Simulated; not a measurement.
# CH5Cl2In at 2 levels of theory: results, times and hardware

CH5Cl2In has 9 atoms, and is taken here as neutral and with spin multiplicity 1. A geometry optimisation at the B3LYP/def2-SVP level (101 basis functions) needed 58 s, on 2 threads of an Arm Neoverse V2.

Neighbour distances at the start: In–Cl 2.36 Å, In–H 1.75 Å, C–H 1.10 to 1.11 Å. No bond of normal length joins InHCl2 and CH4, which come within 1.87 Å. Geometry optimisation, computed with an electronic-structure code. Settings: def2-SVP (101 functions); core potential. B3LYP took 58 s on 2 threads of an Arm Neoverse V2. Result: energy −1151.51556 hartree, dipole 2.62 D.

Neighbour distances at the start: In–Cl 2.36 Å, In–H 1.75 Å, C–H 1.11 Å. No bond of normal length joins InHCl2 and CH4, which come within 1.87 Å. Geometry optimisation, run with an electronic-structure code. Settings: def2-SVP (101 functions); core potential. PBE-D4 took 45 s on 2 threads of an Arm Neoverse V1. Result: energy −1150.97683 hartree, dipole 2.70 D.

The B3LYP run was launched with `dft run input.yaml --threads 2 --pin off --max-ram 3072MiB --backend cpu --events-out ev --progress --plain --runs-dir out`.

Each time is the wall time of a single run on a host shared with other jobs, which makes it rough. The times of the program are those of a development build of December 2026. Unless noted, its times include a search for a lower state from other starts. Results belong to these settings; their convergence is not shown here.
